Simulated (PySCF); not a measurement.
# What PBE and B3LYP cost for CH5N3Si

CH5N3Si (SMILES N#C[SiH](N)N) has 10 atoms, and is taken here as neutral and with spin multiplicity 1. An NMR calculation at the B3LYP/pcSseg-2 level (257 basis functions) took 32 s in PySCF, on 1 thread of an Arm Neoverse V1.

Neighbour distances include: Si–N 1.71 Å, Si–C 1.88 Å, C–N 1.16 Å, Si–H 1.49 Å. NMR calculations, computed with PySCF 2.14.0 (with in-house routines). Settings: pcSseg-2 (257 functions); density fitting. Hardware for each run: 1 thread of an Arm Neoverse V1.

| Method | Mean C shielding (ppm) | Mean H shielding (ppm) | HOMO–LUMO gap (eV) | Wall time |
| --- | --- | --- | --- | --- |
| KT3 | 62.4 | 29.69 | 5.44 | 39 s |
| PBE | 50.8 | 29.49 | 5.33 | 42 s |
| B3LYP | 48.2 | 29.72 | 7.24 | 32 s |
| PBE0 | 51.1 | 29.55 | 7.71 | 32 s |
| WP04 | 43.5 | 30.04 | 6.82 | 33 s |

At the same numerical settings on the same kind of machine, PBE0 took about 0.75 times as long as PBE. A ratio under one can come from fewer iterations or a quieter host.

Times are wall-clock times, each measured once on a shared host, where other jobs can slow it. Results belong to these settings; their convergence is not shown here.
